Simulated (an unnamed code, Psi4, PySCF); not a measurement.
C3H2O: results and run times by method

C3H2O (SMILES O=c1cc1) has 6 atoms, and is taken here as neutral and with spin multiplicity 1. A run at the CCSD(T)/def2-SVPD level (99 basis functions) took 41 s in the unnamed code, on 1 thread of an Arm Neoverse N1.

Neighbour distances: C–O 1.20 Å, C–C 1.34 to 1.42 Å, C–H 1.08 Å. Single points, run with the unnamed code. Settings: def2-SVPD (99 functions). Each run used 1 thread of an Arm Neoverse N1.

Method   Energy (hartree)  Correlation energy (hartree)  HOMO–LUMO gap (eV)  Wall time  Notes
BLYP     −190.46519        –                             3.30                8.4 s
PBE      −190.29765        –                             3.26                7.8 s
r²SCAN   −190.40625        –                             3.81                15 s
HF       −189.39851        –                             13.15               4.5 s
B3LYP    −190.51574        –                             5.35                9.3 s
PBE0     −190.29862        –                             5.84                8.7 s
ωB97M-V  −190.44805        –                             10.40               74 s
B2PLYP   −190.33168        –                             –                   14 s       4 frozen orbitals
MP2      −189.97206        −0.57355                      –                   5.4 s      4 frozen orbitals
RPA@PBE  −190.24441        −0.88151                      –                   16 s       4 frozen orbitals
CCSD(T)  −190.01393        −0.61542                      –                   41 s       4 frozen orbitals

At the same numerical settings on the same kind of machine, PBE0 took about 1.1 times as long as PBE, B2PLYP about 1.8 times and MP2 about 0.69 times. A ratio under one can come from fewer iterations or a quieter host. No ratio to PBE is drawn for ωB97M-V, RPA@PBE or CCSD(T), because of different settings, searches for a lower state or possibly different loads on the hosts. MP2 gives 93 % of the correlation energy of CCSD(T).

The geometry is the same as above. Single points, run with Psi4 1.11. Settings: def2-SVPD (99 functions).

Method  Energy (hartree)  Correlation energy (hartree)  HOMO–LUMO gap (eV)  Dipole (D)  Notes
PBE     −190.29765        –                             3.26                4.12        also forces
r²SCAN  −190.40626        –                             3.81                4.27        also forces
HF      −189.39851        –                             13.15               4.99        also forces
B3LYP   −190.51574        –                             5.35                4.36        also forces
B2PLYP  −190.33168        –                             –                   –           4 frozen orbitals; density fitting for correlation
MP2     −189.97206        −0.57355                      –                   –           4 frozen orbitals
MP3     −189.98065        −0.58214                      –                   –           4 frozen orbitals
CCSD    −189.98789        −0.58938                      –                   –           4 frozen orbitals

MP2 gives 97 % of the correlation energy of CCSD.

Neighbour distances at the start: C–O 1.21 Å, C–C 1.36 to 1.45 Å, C–H 1.10 Å. Geometry optimisations, computed with the unnamed code.

Method     Basis                       Energy (hartree)  Dipole (D)  Wall time  Hardware                                                Notes
PBE-D4     def2-SVP (66 functions)     −190.29049        3.67        3.0 s      2 threads, AMD EPYC 7R13 (Zen 3)
r²SCAN-D4  def2-TZVPP (152 functions)  −190.61754        4.16        11 s       4 threads, Intel Xeon Platinum 8488C (Sapphire Rapids)
B3LYP-D4   def2-TZVPP (152 functions)  −190.72833        4.23        9.0 s      4 threads, Intel Xeon Platinum 8488C (Sapphire Rapids)
B2PLYP     def2-TZVPP (152 functions)  −190.57207        –           30 s       4 threads, Arm Neoverse V1                              4 frozen orbitals

No ratio to PBE-D4/def2-SVP is drawn for r²SCAN-D4/def2-TZVPP, B3LYP-D4/def2-TZVPP or B2PLYP/def2-TZVPP, since the runs differ in hardware and settings.

Neighbour distances: C–O 1.20 Å, C–C 1.34 to 1.42 Å, C–H 1.08 Å. Single points, run with PySCF 2.14.0.

Method   Basis                         Energy (hartree)  Correlation energy (hartree)  HOMO–LUMO gap (eV)  Dipole (D)  Notes
PBE      def2-SVPD (99 functions)      −190.29765        –                             3.26                4.12
r²SCAN   def2-SVPD (99 functions)      −190.40625        –                             3.81                4.27
PBE0     def2-SVPD (99 functions)      −190.29862        –                             5.84                4.36
B2PLYP   def2-SVPD (99 functions)      −190.33168        –                             –                   –           4 frozen orbitals
MP2      ANO-RCC-VTZP (148 functions)  −190.39442        −0.68284                      –                   –           4 frozen orbitals; sfX2C
CCSD(T)  def2-SVPD (99 functions)      −190.01393        −0.61542                      –                   –           4 frozen orbitals

The CCSD(T)/def2-SVPD (unnamed code) run was launched with:
    dft run run.yaml --threads 1 --pin off --max-ram 3480MiB --events-out events.jsonl --progress --plain --runs-dir runs

Each time is the wall time of a single run on a host shared with other jobs, which makes it rough. The times of the unnamed code are those of a development build of December 2026. Unless noted, its times include a search for a lower state from other starts. Results belong to these settings; their convergence is not shown here.
